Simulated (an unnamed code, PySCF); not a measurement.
# The cost of calculations on C2H10B3N

C2H10B3N (SMILES BBNB(C)C) has 16 atoms, and is taken here as neutral and with spin multiplicity 1. A run at the CCSD(T)/def2-SVP level (134 basis functions) needed 16 s in the unnamed code, on 4 threads of an Arm Neoverse V1.

Neighbour distances include: B–N 1.43 Å, B–C 1.58 Å, B–B 1.67 Å, N–H 1.02 Å. Single points, run with the unnamed code. Hardware for each run: 4 threads of an Arm Neoverse V1.

| Method | Basis | Energy (hartree) | Correlation energy (hartree) | Wall time | Notes |
| --- | --- | --- | --- | --- | --- |
| MP2 | def2-TZVPP (326 functions) | −211.05877 | −0.86333 | 6.3 s | 6 frozen orbitals |
| CCSD(T) | def2-SVP (134 functions) | −210.77270 | −0.80546 | 16 s | 6 frozen orbitals |

No ratio is drawn from the two times, since the runs differ in settings.

Another geometry was used too. Neighbour distances include: B–N 1.41 to 1.42 Å, B–C 1.58 to 1.59 Å, B–B 1.65 Å, N–H 1.01 Å. NMR calculation with field gradients and fields on a grid, run with PySCF 2.14.0 (with in-house routines). Settings: pcSseg-1 (152 functions); density fitting; PBE0. Result: mean C shielding 175.0 ppm, mean H shielding 28.70 ppm, HOMO–LUMO gap 6.92 eV.

Another geometry was used too. Neighbour distances include: B–N 1.42 Å, B–C 1.58 to 1.59 Å, B–B 1.64 Å, N–H 1.01 Å. Single point, run with the unnamed code. Settings: def2-SVP (134 functions); no search from other starts. r²SCAN-D4 took 1.6 s on 4 threads of an Arm Neoverse V1. Result: energy −211.27770 hartree.

The CCSD(T)/def2-SVP run was launched with `dft run input.yaml --threads 4 --pin off --max-ram 7830MiB --events-out events.jsonl --progress --plain --runs-dir runs`.

Times are wall-clock times, each measured once on a shared host, where other jobs can slow it. The times of the unnamed code are those of a development build of December 2026. Unless noted, its times include a search for a lower state from other starts. Results belong to these settings; their convergence is not shown here.
